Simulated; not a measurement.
# Timings for C5H8FN: r²SCAN, CCSD(T) and more

C5H8FN (SMILES C=C(F)C=C(C)N) has 15 atoms, and is taken here as neutral and with spin multiplicity 1. A run at the CCSD(T)/def2-SVP level (138 basis functions) took 65 s, on 2 threads of an Intel Xeon at 2.5 GHz (Skylake/Cascade Lake). Every run below took under five minutes.

Neighbour distances include: C–F 1.36 Å, C–N 1.37 Å, C–C 1.34 to 1.50 Å, N–H 1.01 Å. Single points, computed with an electronic-structure code. Each one ran with 2 threads of an Intel Xeon at 2.5 GHz (Skylake/Cascade Lake).
- PBE0 (def2-SVPD, 207 functions; also forces): 19 s; energy −349.28717 hartree, HOMO–LUMO gap 5.25 eV, dipole 2.50 D
- MP2 (def2-TZVPP, 329 functions; 7 frozen orbitals): 38 s; energy −349.26631 hartree, correlation energy −1.27500 hartree
- CCSD(T) (def2-SVP, 138 functions; 7 frozen orbitals): 65 s; energy −348.70557 hartree, correlation energy −1.11652 hartree

No ratio to PBE0/def2-SVPD is drawn for MP2/def2-TZVPP or CCSD(T)/def2-SVP, since the runs differ in settings.

Another geometry was used too. Neighbour distances include: C–F 1.37 Å, C–N 1.36 Å, C–C 1.33 to 1.50 Å, N–H 1.00 Å. Single point, run with an electronic-structure code. Settings: def2-SVP (138 functions); no search from other starts. r²SCAN-D4 took 6.0 s on 2 threads of an Intel Xeon at 2.5 GHz (Skylake/Cascade Lake). Result: energy −349.46234 hartree, HOMO–LUMO gap 3.84 eV.

The CCSD(T)/def2-SVP run was launched with `dft run input.yaml --threads 2 --pin off --max-ram 5220MiB --events-out events.jsonl --progress --plain --runs-dir runs`.

Times are wall-clock times, each measured once on a host shared with other jobs, which makes it rough. The times of the program are those of a development build of December 2026. Unless noted, its times include a search for a lower state from other starts. The results hold for the settings shown, and need not be converged.
